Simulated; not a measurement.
CH3FInSi: results and run times by method

CH3FInSi has 7 atoms, and is taken here with a charge of +1 and with spin multiplicity 1. A run at the CCSD(T)/def2-SVP level (87 basis functions) finished in 6.0 s, on 1 thread of an Intel Xeon 6975P-C (Granite Rapids).

Neighbour distances: In–Si 3.14 Å, Si–F 1.70 Å, Si–C 1.86 Å, C–H 1.11 Å. Single points, computed with an electronic-structure code. Settings: core potential. Each run used 1 thread of an Intel Xeon 6975P-C (Granite Rapids).

Method   Basis                       Energy (hartree)  Correlation energy (hartree)  HOMO–LUMO gap (eV)  Wall time  Notes
PBE0     def2-TZVPD (203 functions)  −619.00061        –                             4.30                7.2 s      also forces
MP2      def2-TZVPP (196 functions)  −617.88972        −0.78210                      –                   5.7 s      11 frozen orbitals
CCSD(T)  def2-SVP (87 functions)     −617.34845        −0.51906                      –                   6.0 s      11 frozen orbitals

No ratio to PBE0/def2-TZVPD is drawn for MP2/def2-TZVPP or CCSD(T)/def2-SVP, since the runs differ in settings.

Another geometry was used too. Neighbour distances: In–Si 3.03 Å, Si–F 1.71 Å, Si–C 1.90 Å, C–H 1.09 Å. Single point, run with an electronic-structure code. Settings: def2-SVP (87 functions); no search from other starts; core potential. r²SCAN-D4 took 1.4 s on 1 thread of an Intel Xeon 6975P-C (Granite Rapids). Result: energy −618.95989 hartree, HOMO–LUMO gap 2.85 eV.

The CCSD(T)/def2-SVP run was launched with:
    dft run input.yaml --threads 1 --pin off --max-ram 2610MiB --events-out events.jsonl --progress --plain --runs-dir runs

Times are wall-clock times, each measured once on a host shared with other jobs, which makes it rough. The times of the program are those of a development build of December 2026. Unless noted, its times include a search for a lower state from other starts. Results belong to these settings; their convergence is not shown here.
